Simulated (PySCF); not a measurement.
# C7H6N2: results and run times by method

C7H6N2 has 15 atoms, and is taken here as neutral and with spin multiplicity 1. An NMR calculation at the PBE0/def2-SVPD level (228 basis functions) finished in 26 s in PySCF, on 1 thread of an Arm Neoverse V2.

Neighbour distances include: N–N 1.34 Å, C–N 1.35 to 1.36 Å, C–C 1.38 to 1.44 Å, N–H 1.01 Å. NMR calculations, computed with PySCF 2.14.0 (with in-house routines). Settings: density fitting. Each run used 1 thread of an Arm Neoverse V2.
- B3LYP (pcSseg-1, 183 functions; continuum solvent, tetrahydrofuran): 20 s; mean C shielding 47.1 ppm, mean H shielding 23.07 ppm, HOMO–LUMO gap 4.72 eV
- PBE0 (def2-SVPD, 228 functions): 26 s; mean C shielding 68.7 ppm, mean H shielding 23.26 ppm, HOMO–LUMO gap 5.01 eV

No ratio is drawn from the two times, since the runs differ in settings.

Each time is the wall time of a single run on a host shared with other jobs, which makes it rough. The results hold for the settings shown, and need not be converged.
